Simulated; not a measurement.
CH2F3: results and run times by method

CH2F3 (SMILES FCF.[F-]) has 6 atoms, and is taken here with a charge of −1 and with spin multiplicity 1. A run at the CCSD(T)/def2-TZVPPD level (191 basis functions) finished in 44 s, on 4 threads of an Arm Neoverse V1. Every run below took under a minute.

Neighbour distances: C–F 1.38 Å, C–H 1.10 to 1.13 Å. No bond of normal length joins F and CH2F2, which come within 1.61 Å. Single points, computed with an electronic-structure code. Each run used 4 threads of an Arm Neoverse V1.

Method     Basis                        Energy (hartree)  Correlation energy (hartree)  HOMO–LUMO gap (eV)  Wall time  Notes
BLYP-D4    def2-TZVPPD (191 functions)  −338.99618        –                             –                   1.1 s
PBE-D4     def2-TZVPPD (191 functions)  −338.69407        –                             –                   1.0 s
B97M-V     def2-TZVPPD (191 functions)  −338.90336        –                             –                   3.7 s
r²SCAN-D4  def2-TZVPPD (191 functions)  −338.87071        –                             –                   1.9 s
HF         STO-3G (22 functions)        −332.33385        –                             –                   0.10 s
B3LYP-D4   def2-TZVPPD (191 functions)  −339.03371        –                             –                   1.6 s
PBE0-D4    def2-TZVPPD (191 functions)  −338.68690        –                             5.57                1.2 s
ωB97M-V    def2-TZVPPD (191 functions)  −338.92702        –                             –                   3.5 s
B2PLYP     def2-TZVPPD (191 functions)  −338.83193        –                             –                   2.3 s      4 frozen orbitals
MP2        def2-QZVPPD (327 functions)  −338.55116        −1.04641                      –                   6.0 s      4 frozen orbitals
CCSD(T)    def2-TZVPPD (191 functions)  −338.49451        −1.00273                      –                   44 s       4 frozen orbitals

On like hardware and at like settings, ωB97M-V/def2-TZVPPD took about 3.5 times as long as PBE-D4/def2-TZVPPD, B2PLYP/def2-TZVPPD about 2.3 times and CCSD(T)/def2-TZVPPD about 44 times. No ratio to PBE-D4/def2-TZVPPD is drawn for MP2/def2-QZVPPD, since the runs differ in settings.

The CCSD(T)/def2-TZVPPD run was launched with:
    dft run in.yaml --threads 4 --pin off --events-out ev --progress --plain --max-ram 9574MiB

Times are wall-clock times, each measured once on a shared host, where other jobs can slow it. The program was a development build of December 2026, and later builds may differ in speed. Unless noted, its times include a search for a lower state from other starts. The results hold for the settings shown, and need not be converged.
